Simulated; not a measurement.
Timings for SiPNH: PBE, CCSDT(Q) and more

SiPNH has 4 atoms, and is taken here with a charge of +1 and with spin multiplicity 1. A run at the CCSDT(Q)/cc-pVDZ level (55 basis functions) needed 18 s, on 1 thread of an Arm Neoverse V1.

Neighbour distances: P–N 1.64 Å, Si–N 1.58 Å, P–H 1.43 Å. Single points, computed with an electronic-structure code. Settings: cc-pVDZ (55 functions). Each one ran with 1 thread of an Arm Neoverse V1.

Method    Energy (hartree)  Correlation energy (hartree)  Wall time  Notes
BLYP      −685.87410        –                             3.4 s      unrestricted
PBE       −685.50416        –                             3.5 s      unrestricted
r²SCAN    −685.77985        –                             9.0 s      unrestricted
HF        −684.40957        –                             2.6 s      unrestricted
B3LYP     −685.90955        –                             2.4 s      unrestricted
PBE0      −685.55181        –                             2.7 s      unrestricted
ωB97M-V   −685.83054        –                             10 s       unrestricted
B2PLYP    −685.57227        –                             6.5 s      11 frozen orbitals; unrestricted
MP2       −684.73830        −0.32873                      0.39 s     11 frozen orbitals; no search from other starts
RPA@PBE   −684.93665        −0.55903                      7.5 s      11 frozen orbitals; unrestricted
CCSD(T)   −684.78515        −0.37559                      2.4 s      11 frozen orbitals; no search from other starts; also forces
CCSDT(Q)  −684.78783        −0.37827                      18 s       11 frozen orbitals

No ratio to PBE is drawn for the higher levels, because of different settings or searches for a lower state. MP2 gives 88 % of the correlation energy of CCSD(T).

The CCSDT(Q) run was launched with:
    dft run in.yaml --threads 1 --pin off --events-out ev --progress --plain --max-ram 2393MiB

Times are wall-clock times, each measured once on a shared host, where other jobs can slow it. The program was a development build of December 2026, and later builds may differ in speed. Unless noted, its times include a search for a lower state from other starts. Results belong to these settings; their convergence is not shown here.
